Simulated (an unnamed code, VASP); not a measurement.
# NaH3O2: results and run times by method

The system is a periodic cell of composition NaH3O2. A run at the r²SCAN level (48 atoms, 4×2×4 k mesh) finished in 3.6 min in the unnamed code, on 1 thread of an Arm Neoverse V1.

Cell: 48 atoms, space group Pbca, edges of 6.002, 11.253 and 6.116 Å, angles of 90°, 8.61 Å³ per atom. Single points with forces, stress, populations and field gradients, run with the unnamed code. Settings: a 4×2×4 k mesh; no spin polarisation. Each one ran with 1 thread of an Arm Neoverse V1.
- PBE (plane waves to 420 eV with PAW; also fields on a grid): 2.1 min; gap 4.60 eV, pressure 3.6 GPa, largest force 0.345 eV/Å
- r²SCAN (plane waves to 500 eV with PAW): 3.6 min; gap 5.10 eV, pressure 0.3 GPa, largest force 0.164 eV/Å

The cell is the same as above. Single point with forces, stress and field gradients, run with VASP 6.6.1. Settings: plane waves to 520 eV with PAW (H, Na_pv, O); a 4×2×4 k mesh; no spin polarisation. r²SCAN result: gap 5.11 eV, pressure 0.1 GPa, largest force 0.053 eV/Å.

The r²SCAN (unnamed code) run was launched with `dft run input.yaml --threads 1 --pin off --max-ram 3072MiB --backend cpu --events-out ev --progress --plain --runs-dir out`.

Each time is the wall time of a single run on a host shared with other jobs, which makes it rough. The unnamed code was a development build of December 2026, and later builds may differ in speed. Gaps are read on the k mesh, which can miss the band edges. Results belong to these settings; their convergence is not shown here.
